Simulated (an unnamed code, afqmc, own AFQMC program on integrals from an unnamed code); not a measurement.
# The cost of calculations on CH2B

CH2B has 4 atoms, and is taken here with a charge of −1 and with spin multiplicity 3, which need not be its ground state. A run at the CCSD(T)/def2-QZVPPD level (192 basis functions) finished in 18 s in the unnamed code, on one NVIDIA H100 GPU and 1 thread of an AMD EPYC 7R13 (Zen 3).

Neighbour distances: B–C 1.38 Å, C–H 1.09 Å. Single points, run with the unnamed code. Settings: unrestricted.

| Method | Basis | Energy (hartree) | Correlation energy (hartree) | Wall time | Hardware | Notes |
| --- | --- | --- | --- | --- | --- | --- |
| PBE | def2-TZVPD (92 functions) | −63.91838 | – | 7.5 s | 1 thread, AMD EPYC 7R13 (Zen 3) |  |
| r²SCAN | def2-TZVPD (92 functions) | −63.97834 | – | 6.0 s | 1 thread, AMD EPYC 7R13 (Zen 3) |  |
| B3LYP | def2-TZVPD (92 functions) | −64.02201 | – | 2.6 s | 1 thread, AMD EPYC 7R13 (Zen 3) |  |
| PBE0 | def2-TZVPD (92 functions) | −63.92819 | – | 1.2 s | 1 thread, AMD EPYC 7R13 (Zen 3) |  |
| ωB97M-V | def2-TZVPD (92 functions) | −63.97254 | – | 4.4 s | 1 thread, AMD EPYC 7R13 (Zen 3) |  |
| B2PLYP | def2-TZVPD (92 functions) | −63.94445 | – | 2.1 s | 1 thread, AMD EPYC 7R13 (Zen 3) | 2 frozen orbitals |
| CCSD(T) | def2-TZVPPD (108 functions) | −63.85366 | −0.27344 | 10 s | 1 × NVIDIA H100 + 1 thread, AMD EPYC 7R13 (Zen 3) | 2 frozen orbitals |
| CCSD(T) | def2-QZVPPD (192 functions) | −63.87081 | −0.28646 | 18 s | 1 × NVIDIA H100 + 1 thread, AMD EPYC 7R13 (Zen 3) | 2 frozen orbitals |
| CCSDT(Q) | aug-cc-pVDZ (64 functions) | −63.80735 | −0.24023 | 18 s | 1 × NVIDIA H100 + 1 thread, AMD EPYC 7R13 (Zen 3) | 2 frozen orbitals |

No ratio to PBE/def2-TZVPD is drawn for the higher levels, because of different hardware or settings or searches for a lower state. The highest filled level lies above zero in at least one run, where the extra charge is then held only by the finite basis.

The geometry is the same as above. Single point, run with afqmc (an in-house AFQMC program). Settings: aug-cc-pVDZ (64 functions); unrestricted; 10 correlated electrons; integrals made beforehand. AFQMC/HF (phaseless, with the HF trial state; statistical error 0.91 millihartree) result: energy −63.80547 hartree.

The CCSD(T)/def2-QZVPPD run was launched with `dft run in.yaml --threads 1 --pin off --events-out ev --progress --plain --max-ram 24576MiB --backend cuda --devices 0, --max-vram 18GiB`.

Each time is the wall time of a single run on a host shared with other jobs, which makes it rough. Other jobs may have used the GPU too. The times of the unnamed code are those of a development build of December 2026. Unless noted, its times include a search for a lower state from other starts. The results hold for the settings shown, and need not be converged.
